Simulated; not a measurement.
C4H5FOSi at 3 levels of theory: results, times and hardware

C4H5FOSi (SMILES Fc1ccc([SiH3])o1) has 12 atoms, and is taken here as neutral and with spin multiplicity 1. A run at the CCSD(T)/def2-SVP level (127 basis functions) finished in 33 s, on 2 threads of an Arm Neoverse V2. Every run below took under a minute.

Neighbour distances include: Si–C 1.86 Å, C–F 1.31 Å, C–O 1.33 to 1.39 Å, C–C 1.37 to 1.43 Å. Single points, run with an electronic-structure code. Hardware for each run: 2 threads of an Arm Neoverse V2.

Method   Basis                       Energy (hartree)  Correlation energy (hartree)  Wall time  Notes
MP2      def2-TZVPP (298 functions)  −618.94439        −1.22636                      14 s       11 frozen orbitals
CCSD(T)  def2-SVP (127 functions)    −618.28710        −1.05816                      33 s       11 frozen orbitals

No ratio is drawn from the two times, since the runs differ in settings.

Another geometry was used too. Neighbour distances include: Si–C 1.87 Å, C–F 1.33 Å, C–O 1.33 to 1.36 Å, C–C 1.36 to 1.42 Å. Single point, computed with an electronic-structure code. Settings: def2-SVP (127 functions); no search from other starts. r²SCAN-D4 took 2.8 s on 2 threads of an Arm Neoverse V2. Result: energy −619.42004 hartree, HOMO–LUMO gap 4.88 eV.

The CCSD(T)/def2-SVP run was launched with:
    dft run input.yaml --threads 2 --pin off --max-ram 5220MiB --events-out events.jsonl --progress --plain --runs-dir runs

Each time is the wall time of a single run on a host shared with other jobs, which makes it rough. The program was a development build of December 2026, and later builds may differ in speed. Unless noted, its times include a search for a lower state from other starts. Results belong to these settings; their convergence is not shown here.
